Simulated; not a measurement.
# The cost of calculations on CH5SSi

CH5SSi (SMILES [SiH2-]CS) has 8 atoms, and is taken here with a charge of −1 and with spin multiplicity 1. A run at the CCSD(T)/def2-TZVPPD level (221 basis functions) finished in 23 s, on 2 threads of an Intel Xeon 6975P-C (Granite Rapids). Every run below took under a minute.

Neighbour distances include: C–S 1.81 Å, Si–C 1.97 Å, S–H 1.35 Å, Si–H 1.54 to 1.55 Å. Single points, run with an electronic-structure code. Settings: def2-TZVPPD (221 functions). Hardware for each run: 2 threads of an Intel Xeon 6975P-C (Granite Rapids).
- PBE-D4: 1.4 s; energy −728.46035 hartree
- r²SCAN-D4: 2.5 s; energy −728.75182 hartree
- B3LYP-D4: 2.1 s; energy −728.89070 hartree
- PBE0-D4: 1.9 s; energy −728.52561 hartree, HOMO–LUMO gap 3.70 eV
- ωB97M-V: 6.0 s; energy −728.75753 hartree
- CCSD(T) (11 frozen orbitals): 23 s; energy −727.82323 hartree, correlation energy −0.57700 hartree

With matching settings and hardware, r²SCAN-D4 took about 1.8 times as long as PBE-D4, ωB97M-V about 4.3 times and CCSD(T) about 16 times.

The CCSD(T) run was launched with `dft run in.yaml --threads 2 --pin off --events-out ev --progress --plain --max-ram 4352MiB`.

Each time is the wall time of a single run on a shared host, where other jobs can slow it. The times of the program are those of a development build of December 2026. Unless noted, its times include a search for a lower state from other starts. The results hold for the settings shown, and need not be converged.
